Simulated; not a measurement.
The cost of calculations on KGaSiHO

KGaSiHO has 5 atoms, and is taken here with a charge of −1 and with spin multiplicity 3, which need not be its ground state. A run at the r²SCAN-D4/def2-SVPD level (120 basis functions) finished in 9.0 s, on 2 threads of an Arm Neoverse V1. Every run below took under a minute.

Neighbour distances include: Ga–Si 2.53 Å, Ga–O 2.07 Å, K–Si 3.15 Å, K–O 3.11 Å. No bond of normal length joins KGaSiO and H, which come within 2.34 Å. Single points, computed with an electronic-structure code. Settings: unrestricted. Each run used 2 threads of an Arm Neoverse V1.

Method     Basis                      Energy (hartree)  Wall time  Notes
r²SCAN-D4  def2-SVPD (120 functions)  −2889.53395       9.0 s      no search from other starts
HF         STO-3G (46 functions)      −2853.87989       11 s

No ratio is drawn from the two times, since the runs differ in settings. ⟨S²⟩ of the unrestricted determinant reaches 2.96, against 2.00 for a pure spin state.

The r²SCAN-D4/def2-SVPD run was launched with:
    dft run input.yaml --threads 2 --pin off --max-ram 4350MiB --events-out events.jsonl --progress --plain --runs-dir runs

Each time is the wall time of a single run on a shared host, where other jobs can slow it. The times of the program are those of a development build of December 2026. Unless noted, its times include a search for a lower state from other starts. Results belong to these settings; their convergence is not shown here.
